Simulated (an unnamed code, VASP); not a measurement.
# TlPbCl3: results and run times by method

The system is a crystal of composition TlPbCl3. A run at the HSE06 level (5 atoms, 4×4×4 k mesh) needed 78 s in the unnamed code, on 4 threads of an Arm Neoverse V1.

Cell: 5 atoms, space group Pm-3m, edges of 5.626 Å, angles of 90°, 35.61 Å³ per atom. Single points with forces, stress, bands on a path and fields on a grid, run with the unnamed code. Settings: a 4×4×4 k mesh; no spin polarisation. Each one ran with 4 threads of an Arm Neoverse V1.

| Method | Basis | Gap (eV) | Pressure (GPa) | Wall time |
| --- | --- | --- | --- | --- |
| PBE | PAW, 420 eV | 1.74 | 0.9 | 1.7 s |
| r²SCAN | PAW, 500 eV | 2.01 | 0.0 | 5.0 s |
| HSE06 | PAW, 420 eV | 2.42 | 0.5 | 78 s |

No ratio to PBE is drawn for r²SCAN or HSE06, since the runs differ in settings. From PBE to HSE06 the gap goes from 1.74 to 2.42 eV.

Starting cell: 5 atoms, space group Pm-3m, edges of 5.573 Å, angles of 90°, 34.63 Å³ per atom. Relaxation of cell and atoms, run with the unnamed code. Settings: plane waves to 500 eV with PAW; a 4×4×4 k mesh; no spin polarisation. r²SCAN+rVV10 took 20 s on 2 threads of an AMD EPYC 7R13 (Zen 3). Result: relaxed volume 34.74 Å³/atom, gap 1.77 eV.

Another cell: 5 atoms, space group P4/mmm, edges of 5.513, 5.626 and 5.626 Å, angles of 90°, 34.90 Å³ per atom. Single points with forces and stress, computed with VASP 6.6.1. Settings: a 4×4×4 k mesh; no spin polarisation.

| Method | Basis | Gap (eV) | Pressure (GPa) | Notes |
| --- | --- | --- | --- | --- |
| PBE | PAW (Cl, Pb_d, Tl_d), 500 eV | 1.58 | 1.4 |  |
| r²SCAN | PAW (Cl, Pb_d, Tl_d), 550 eV | 1.85 | 0.6 | also fields on a grid |
| HSE06 | PAW (Cl, Pb_d, Tl_d), 400 eV | 2.24 | 1.0 |  |

The HSE06 (unnamed code) run was launched with `dft run input.yaml --threads 4 --pin off --max-ram 4608MiB --backend cpu --events-out ev --progress --plain --runs-dir out`.

Each time is the wall time of a single run on a host shared with other jobs, which makes it rough. The times of the unnamed code are those of a development build of December 2026. Gaps are read on the k mesh, which can miss the band edges. Results belong to these settings; their convergence is not shown here.
